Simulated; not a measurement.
# How long does r²SCAN take for C5H7NSi2?

C5H7NSi2 (SMILES N#CC#CC([SiH3])=C[SiH3]) has 15 atoms, and is taken here as neutral and with spin multiplicity 1. A run at the r²SCAN-D4/def2-SVP level (155 basis functions) needed 2.2 s, on 4 threads of an Arm Neoverse V1. Every run below took under ten seconds.

Neighbour distances include: Si–C 1.88 to 1.90 Å, C–N 1.15 Å, C–C 1.22 to 1.40 Å, Si–H 1.46 to 1.47 Å. Single points, run with an electronic-structure code. Each run used 4 threads of an Arm Neoverse V1.
- r²SCAN-D4 (def2-SVP, 155 functions; no search from other starts): 2.2 s; energy −827.79301 hartree
- HF (STO-3G, 55 functions): 0.24 s; energy −815.92486 hartree

No ratio is drawn from the two times, since the runs differ in settings.

The r²SCAN-D4/def2-SVP run was launched with `dft run input.yaml --threads 4 --pin off --max-ram 7830MiB --events-out events.jsonl --progress --plain --runs-dir runs`.

Times are wall-clock times, each measured once on a shared host, where other jobs can slow it. The program was a development build of December 2026, and later builds may differ in speed. Unless noted, its times include a search for a lower state from other starts. Results belong to these settings; their convergence is not shown here.
